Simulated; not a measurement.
LaCl3: results and run times by method

LaCl3 has 4 atoms, and is taken here as neutral and with spin multiplicity 3, which need not be its ground state. A run at the RPA@PBE/def2-TZVP level (151 basis functions) needed 6.0 s, on 4 threads of an Arm Neoverse V2, building on an earlier run. Every run below took under a minute.

Neighbour distances: La–Cl 2.66 to 2.73 Å. Single points, run with an electronic-structure code. Settings: def2-TZVP (151 functions); unrestricted; no search from other starts; core potential; started from an earlier run. Each run used 4 threads of an Arm Neoverse V2.

Method      Energy (hartree)  Correlation energy (hartree)  Wall time  Notes
BLYP-D4     −1412.31186       –                             7.5 s
PBE-D4      −1411.79303       –                             7.5 s
r²SCAN-D4   −1412.25826       –                             23 s
PBE0-D4     −1411.86384       –                             11 s
r²SCAN0-D4  −1412.20321       –                             25 s
ωB97M-V     −1412.14336       –                             58 s
RPA@PBE     −1410.99520       −1.28227                      6.0 s      15 frozen orbitals

No ratio to PBE-D4 is drawn for the higher levels, because of a start from an earlier run.

The RPA@PBE run was launched with:
    dft run in.yaml --threads 4 --pin off --events-out ev --progress --plain --max-ram 3916MiB

Times are wall-clock times, each measured once on a shared host, where other jobs can slow it. The program was a development build of December 2026, and later builds may differ in speed. Results belong to these settings; their convergence is not shown here.
